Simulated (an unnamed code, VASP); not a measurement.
# How long does r²SCAN take for PtPb3S4?

The system is a crystal of composition PtPb3S4. A relaxation of cell and atoms at the r²SCAN+rVV10 level (8 atoms, 6×6×6 k mesh) needed 3.9 h in VASP, with 1 MPI rank on an AMD EPYC (Zen 5).

Starting cell: 8 atoms, space group I-42m, edges of 8.113 Å, angles of 138.9°, 138.9° and 59.5°, 28.55 Å³ per atom. Relaxation of cell and atoms, computed with VASP 6.6.1. Settings: plane waves to 550 eV with PAW (Pb_d, Pt, S); a 6×6×6 k mesh; no spin polarisation. r²SCAN+rVV10 took 3.9 h with 1 MPI rank on an AMD EPYC (Zen 5). Result: relaxed volume 28.89 Å³/atom, no gap.

The time of r²SCAN+rVV10 includes a first relaxation with PBE, which took 55 min.

Starting cell: 8 atoms, space group P1, edges of 8.088, 8.063 and 7.979 Å, angles of 137.8°, 138.6° and 61.1°, 28.52 Å³ per atom. Relaxation of cell and atoms, computed with the unnamed code. Settings: plane waves to 420 eV with PAW; a 4×4×4 k mesh; no spin polarisation; PBEsol. Result: relaxed volume 23.85 Å³/atom, gap 0.42 eV.

Each step of the r²SCAN+rVV10 run was launched with `mpirun -np 1 vasp_std > vasp.out`.

Times are wall-clock times, each measured once on a host shared with other jobs, which makes it rough. Gaps are read on the k mesh, which can miss the band edges. The results hold for the settings shown, and need not be converged.
